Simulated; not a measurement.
MgTi at 2 levels of theory: results, times and hardware

The system is a crystal of composition MgTi. A relaxation of cell and atoms at the r²SCAN level (6 atoms, 8×12×12 k mesh) needed 21 min, on 1 thread of an Arm Neoverse V1.

Starting cell: 6 atoms, space group Amm2, edges of 4.801, 8.406 and 8.406 Å, angles of 20.3°, 90° and 90°, 19.60 Å³ per atom. Relaxations of cell and atoms, computed with an electronic-structure code. Settings: an 8×12×12 k mesh; no spin polarisation.

Method  Basis        Relaxed volume (Å³/atom)  Gap (eV)  Wall time  Hardware
PBE     PAW, 420 eV  19.66                     none      53 s       4 threads, Intel Xeon 6975P-C (Granite Rapids)
r²SCAN  PAW, 500 eV  19.48                     none      21 min     1 thread, Arm Neoverse V1

No ratio is drawn from the two times, since the runs differ in hardware and settings.

The r²SCAN run was launched with:
    dft run input.yaml --threads 1 --pin off --max-ram 3072MiB --backend cpu --events-out ev --progress --plain --runs-dir out

Times are wall-clock times, each measured once on a shared host, where other jobs can slow it. The times of the program are those of a development build of December 2026. The results hold for the settings shown, and need not be converged.
